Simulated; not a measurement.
# In2H6O2: results and run times by method

In2H6O2 has 10 atoms, and is taken here with a charge of +1 and with spin multiplicity 2. A run at the CCSD(T)/def2-SVP level (110 basis functions) finished in 1.9 min, on 4 threads of an Arm Neoverse N1, building on an earlier run. Every run below took under ten minutes.

Neighbour distances: In–In 3.35 Å, In–O 2.18 Å, In–H 1.71 to 1.73 Å, O–H 0.96 Å. Single points, run with an electronic-structure code. Settings: unrestricted; no search from other starts; core potential; started from an earlier run. Each run used 4 threads of an Arm Neoverse N1.

| Method | Basis | Energy (hartree) | Correlation energy (hartree) | Wall time | Notes |
| --- | --- | --- | --- | --- | --- |
| PBE-D4 | def2-TZVP (198 functions) | −533.93998 | – | 7.0 s |  |
| r²SCAN-D4 | def2-TZVP (198 functions) | −534.16785 | – | 15 s |  |
| PBE0-D4 | def2-TZVP (198 functions) | −533.92068 | – | 14 s |  |
| CCSD(T) | def2-SVP (110 functions) | −531.81649 | −0.62467 | 1.9 min | 10 frozen orbitals |

No ratio to PBE-D4/def2-TZVP is drawn for r²SCAN-D4/def2-TZVP, PBE0-D4/def2-TZVP or CCSD(T)/def2-SVP, because of different settings or a start from an earlier run.

Another geometry was used too. Neighbour distances: In–In 3.34 Å, In–O 2.16 Å, In–H 1.71 Å, O–H 0.96 Å. Single points, run with an electronic-structure code. Settings: core potential. Each run used 4 threads of an Intel Xeon at 2.5 GHz.

| Method | Basis | Energy (hartree) | Correlation energy (hartree) | Wall time | Notes |
| --- | --- | --- | --- | --- | --- |
| PBE0-DH | def2-TZVPD (246 functions) | −533.76615 | – | 7.7 min | 10 frozen orbitals; unrestricted; also forces |
| RPA@PBE | def2-SVPD (158 functions) | −532.18078 | −1.06786 | 3.1 min | 10 frozen orbitals; restricted open-shell |

No ratio is drawn from the two times, since the runs differ in settings.

The CCSD(T)/def2-SVP run was launched with `dft run in.yaml --threads 4 --pin off --events-out ev --progress --plain --max-ram 3916MiB`.

Times are wall-clock times, each measured once on a host shared with other jobs, which makes it rough. The times of the program are those of a development build of December 2026. Unless noted, its times include a search for a lower state from other starts. The results hold for the settings shown, and need not be converged.
